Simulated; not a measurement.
# The cost of calculations on C7H14

C7H14 has 21 atoms, and is taken here with a charge of +1 and with spin multiplicity 2. A run at the CCSD(T)/def2-TZVPP level (413 basis functions) took 5.0 min, on one NVIDIA H100 GPU and 2 threads of an AMD EPYC 7R13 (Zen 3). Every run below took under ten minutes.

Neighbour distances: C–C 1.33 to 1.53 Å, C–H 1.09 to 1.10 Å. Single points, computed with an electronic-structure code. Hardware for each run: one NVIDIA H100 GPU and 2 threads of an AMD EPYC 7R13 (Zen 3).

| Method | Basis | Energy (hartree) | Correlation energy (hartree) | Wall time | Notes |
| --- | --- | --- | --- | --- | --- |
| PBE-D4 | def2-TZVPP (413 functions) | −274.57348 | – | 12 s | unrestricted |
| r²SCAN-D4 | def2-TZVPP (413 functions) | −274.78371 | – | 9.0 s | unrestricted |
| B3LYP-D4 | def2-TZVPP (413 functions) | −274.99062 | – | 8.5 s | unrestricted |
| PBE0-D4 | def2-TZVPP (413 functions) | −274.62085 | – | 9.0 s | unrestricted |
| ωB97M-V | def2-TZVPP (413 functions) | −274.78829 | – | 11 s | unrestricted |
| B2PLYP | def2-TZVPP (413 functions) | −274.67923 | – | 11 s | 7 frozen orbitals; unrestricted |
| MP2 | def2-TZVPP (413 functions) | −274.19534 | −1.14877 | 6.0 s | 7 frozen orbitals; unrestricted |
| RPA@HF | ANO-RCC-VTZP (406 functions) | −274.60709 | −1.45235 | 27 s | 7 frozen orbitals; restricted open-shell |

No ratio to PBE-D4/def2-TZVPP is drawn for the higher levels, because of different settings or searches for a lower state.

Neighbour distances: C–C 1.33 to 1.53 Å, C–H 1.09 to 1.10 Å. Single points, computed with an electronic-structure code. Settings: def2-TZVPP (413 functions); unrestricted. Hardware for each run: one NVIDIA H100 GPU and 2 threads of an AMD EPYC 7R13 (Zen 3).

| Method | Energy (hartree) | Correlation energy (hartree) | Wall time | Notes |
| --- | --- | --- | --- | --- |
| PBE-D4 | −274.57288 | – | 13 s |  |
| CCSD(T) | −274.32603 | −1.28028 | 5.0 min | 7 frozen orbitals |

No ratio is drawn from the two times, since the runs differ in settings.

The CCSD(T)/def2-TZVPP run was launched with `dft run in.yaml --threads 2 --pin off --events-out ev --progress --plain --max-ram 32768MiB --backend cuda --devices 0, --max-vram 18GiB`.

Times are wall-clock times, each measured once on a host shared with other jobs, which makes it rough. Other jobs may have used the GPU too. The times of the program are those of a development build of December 2026. Unless noted, its times include a search for a lower state from other starts. The results hold for the settings shown, and need not be converged.
